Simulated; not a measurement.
# C6H18Ga2O2: results and run times by method

C6H18Ga2O2 has 28 atoms, and is taken here as neutral and with spin multiplicity 1. A run at the MP2/def2-SVP level (266 basis functions) finished in 11 s, on 4 threads of an Arm Neoverse V2, building on an earlier run. Every run below took under a minute.

Neighbour distances include: Ga–Ga 3.03 Å, Ga–O 1.99 Å, Ga–C 1.98 Å, C–O 1.42 Å. Single points, run with an electronic-structure code. Settings: no search from other starts; started from an earlier run. Each run used 4 threads of an Arm Neoverse V2.

| Method | Basis | Energy (hartree) | Correlation energy (hartree) | HOMO–LUMO gap (eV) | Dipole (D) | Wall time | Notes |
| --- | --- | --- | --- | --- | --- | --- | --- |
| PBE-D4 | def2-SVP (266 functions) | −4237.88759 | – | 5.54 | – | 5.5 s |  |
| r²SCAN-D4 | def2-TZVP (452 functions) | −4239.66034 | – | 6.06 | 0.03 | 22 s | also forces |
| PBE0-D4 | def2-SVP (266 functions) | −4238.02467 | – | 7.77 | – | 11 s |  |
| MP2 | def2-SVP (266 functions) | −4234.93041 | −1.69079 | – | – | 11 s | 26 frozen orbitals |

No ratio to PBE-D4/def2-SVP is drawn for r²SCAN-D4/def2-TZVP, PBE0-D4/def2-SVP or MP2/def2-SVP, because of different settings or a start from an earlier run.

The MP2/def2-SVP run was launched with `dft run in.yaml --threads 4 --pin off --events-out ev --progress --plain --max-ram 6963MiB`.

Each time is the wall time of a single run on a host shared with other jobs, which makes it rough. The program was a development build of December 2026, and later builds may differ in speed. Results belong to these settings; their convergence is not shown here.
